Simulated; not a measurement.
# Timings for Cs2SnF6: PBEsol and r²SCAN

The system is a periodic cell of composition Cs2SnF6. A relaxation of cell and atoms at the r²SCAN+rVV10 level (9 atoms, 6×6×6 k mesh) needed 43 s, on 4 threads of an Arm Neoverse V2.

Starting cell: 9 atoms, edges of 6.463 Å, angles of 119.9°, 119.9° and 90.1°, 21.23 Å³ per atom. Relaxation of cell and atoms, computed with an electronic-structure code. Further output: fields on a grid. Settings: plane waves to 500 eV with PAW; a 6×6×6 k mesh; no spin polarisation. r²SCAN+rVV10 took 43 s on 4 threads of an Arm Neoverse V2. Result: relaxed volume 20.37 Å³/atom, gap 6.78 eV.

Starting cell: 9 atoms, space group I4/mmm, edges of 9.224 Å, angles of 152°, 152° and 40°, 19.14 Å³ per atom. Relaxation of cell and atoms, run with an electronic-structure code. Settings: plane waves to 420 eV with PAW; a 6×6×6 k mesh; no spin polarisation. PBEsol took 2.1 min on 4 threads of an Arm Neoverse V1. Result: relaxed volume 23.19 Å³/atom, no gap.

The r²SCAN+rVV10 run was launched with `dft run input.yaml --threads 4 --pin off --max-ram 4608MiB --backend cpu --events-out ev --progress --plain --runs-dir out`.

Times are wall-clock times, each measured once on a host shared with other jobs, which makes it rough. The program was a development build of December 2026, and later builds may differ in speed. Gaps are read on the k mesh, which can miss the band edges. The results hold for the settings shown, and need not be converged.
